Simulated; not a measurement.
# WF2: results and run times by method

The system is a crystal of composition WF2. A run at the r²SCAN level (6 atoms, 6×6×14 k mesh) took 24 s, on 1 thread of an Intel Xeon Platinum 8488C (Sapphire Rapids). Every run below took under a minute.

Cell: 6 atoms, space group P4_2/mnm, edges of 5.879, 5.879 and 2.477 Å, angles of 90°, 14.27 Å³ per atom. Single points with forces and stress, run with an electronic-structure code. Settings: a 6×6×14 k mesh; no spin polarisation.
- PBE (plane waves to 420 eV with PAW; also fields on a grid): 33 s on 1 thread of an AMD EPYC (Zen 3); no gap, pressure 0.0 GPa, largest force 0.000 eV/Å
- r²SCAN (plane waves to 500 eV with PAW): 24 s on 1 thread of an Intel Xeon Platinum 8488C (Sapphire Rapids); no gap, pressure −4.7 GPa, largest force 0.051 eV/Å

No cost ratio is given, since the runs differ in hardware and settings.

The r²SCAN run was launched with `dft run input.yaml --threads 1 --pin off --max-ram 2560MiB --backend cpu --events-out ev --progress --plain --runs-dir out`.

Times are wall-clock times, each measured once on a host shared with other jobs, which makes it rough. The program was a development build of December 2026, and later builds may differ in speed. Results belong to these settings; their convergence is not shown here.
